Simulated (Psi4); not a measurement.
# Timings for ZnHBr: PBE0, B3LYP and more

ZnHBr has 3 atoms, and is taken here with a charge of +1 and with spin multiplicity 2. A run at the B3LYP/def2-TZVP level (102 basis functions) needed 19 s in Psi4, on 1 thread of an Intel Xeon 6975P-C (Granite Rapids).

Neighbour distances: Zn–Br 2.24 Å, Zn–H 1.52 Å. Single points, run with Psi4 1.11. Settings: def2-TZVP (102 functions); unrestricted. Hardware for each run: 1 thread of an Intel Xeon 6975P-C (Granite Rapids).
- B3LYP (also forces): 19 s; energy −4353.87936 hartree
- BHLYP: 9.9 s; energy −4353.75396 hartree
- PBE0: 14 s; energy −4353.25133 hartree

No ratio to B3LYP is drawn for BHLYP or PBE0, since the runs differ in settings.

The B3LYP run was launched with `python job.py`.

Each time is the wall time of a single run on a host shared with other jobs, which makes it rough. The results hold for the settings shown, and need not be converged.
